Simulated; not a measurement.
# TiSnSb at 3 levels of theory: results, times and hardware

The system is a crystal of composition TiSnSb. A relaxation of cell and atoms at the r²SCAN level (12 atoms, 5×5×5 k mesh) took 77 s, on 4 threads of an AMD EPYC 9R45 (Zen 5).

Starting cell: 12 atoms, space group Fddd, edges of 10.767, 9.961 and 5.636 Å, angles of 82.3°, 66.5° and 31.2°, 21.56 Å³ per atom. Relaxations of cell and atoms, computed with an electronic-structure code. Settings: a 5×5×5 k mesh; no spin polarisation. Hardware for each run: 4 threads of an AMD EPYC 9R45 (Zen 5).

| Method | Basis | Relaxed volume (Å³/atom) | Gap (eV) | Wall time |
| --- | --- | --- | --- | --- |
| LDA | PAW (an earlier set), 420 eV | 20.61 | none | 39 s |
| PBE | PAW (an earlier set), 420 eV | 22.12 | none | 33 s |
| r²SCAN | PAW (an earlier set), 500 eV | 21.84 | none | 77 s |

No ratio to PBE is drawn for r²SCAN, since the runs differ in settings.

The r²SCAN run was launched with `dft run input.yaml --threads 4 --pin off --max-ram 10240MiB --backend cpu --events-out ev --progress --plain --runs-dir out`.

Times are wall-clock times, each measured once on a host shared with other jobs, which makes it rough. The times of the program are those of a development build of December 2026. Results belong to these settings; their convergence is not shown here.
